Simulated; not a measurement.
# How long does r²SCAN take for CH2BrO?

CH2BrO (SMILES O[C][BrH+]) has 5 atoms, and is taken here with a charge of +1 and with spin multiplicity 1. A run at the r²SCAN-D4/def2-SVP level (70 basis functions) needed 2.6 s, on 1 thread of an Intel Xeon at 2.5 GHz (Skylake/Cascade Lake).

Neighbour distances: C–Br 2.21 Å, C–O 1.17 Å, Br–H 1.41 Å, O–H 0.99 Å. Single points, computed with an electronic-structure code. Each run used 1 thread of an Intel Xeon at 2.5 GHz (Skylake/Cascade Lake).

| Method | Basis | Energy (hartree) | Wall time | Notes |
| --- | --- | --- | --- | --- |
| r²SCAN-D4 | def2-SVP (70 functions) | −2687.78697 | 2.6 s | no search from other starts |
| HF | STO-3G (30 functions) | −2656.71683 | 0.43 s |  |

No ratio is drawn from the two times, since the runs differ in settings.

The r²SCAN-D4/def2-SVP run was launched with `dft run input.yaml --threads 1 --pin off --max-ram 2610MiB --events-out events.jsonl --progress --plain --runs-dir runs`.

Times are wall-clock times, each measured once on a host shared with other jobs, which makes it rough. The program was a development build of December 2026, and later builds may differ in speed. Unless noted, its times include a search for a lower state from other starts. Results belong to these settings; their convergence is not shown here.
